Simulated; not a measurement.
C4H6O2Se: results and run times by method

C4H6O2Se (SMILES CC(=O)C(=O)C[SeH]) has 13 atoms, and is taken here as neutral and with spin multiplicity 1. A run at the CCSD(T)/def2-SVP level (146 basis functions) took 37 s, on 4 threads of an Arm Neoverse V2. Every run below took under a minute.

Neighbour distances include: C–Se 1.96 Å, C–O 1.21 Å, C–C 1.49 to 1.54 Å, Se–H 1.47 Å. Single points, computed with an electronic-structure code. Each one ran with 4 threads of an Arm Neoverse V2.

Method   Basis                       Energy (hartree)  Correlation energy (hartree)  Wall time  Notes
MP2      def2-TZVPP (318 functions)  −2706.02732       −1.38171                      7.8 s      15 frozen orbitals
CCSD(T)  def2-SVP (146 functions)    −2705.20623       −1.21392                      37 s       15 frozen orbitals

No cost ratio is given, since the runs differ in settings.

Another geometry was used too. Neighbour distances include: C–Se 1.99 Å, C–O 1.21 Å, C–C 1.49 to 1.53 Å, Se–H 1.46 Å. Single point, run with an electronic-structure code. Settings: def2-SVP (146 functions); no search from other starts. r²SCAN-D4 took 1.7 s on 4 threads of an Arm Neoverse V2. Result: energy −2707.32410 hartree.

The CCSD(T)/def2-SVP run was launched with:
    dft run input.yaml --threads 4 --pin off --max-ram 7830MiB --events-out events.jsonl --progress --plain --runs-dir runs

Each time is the wall time of a single run on a host shared with other jobs, which makes it rough. The program was a development build of December 2026, and later builds may differ in speed. Unless noted, its times include a search for a lower state from other starts. The results hold for the settings shown, and need not be converged.
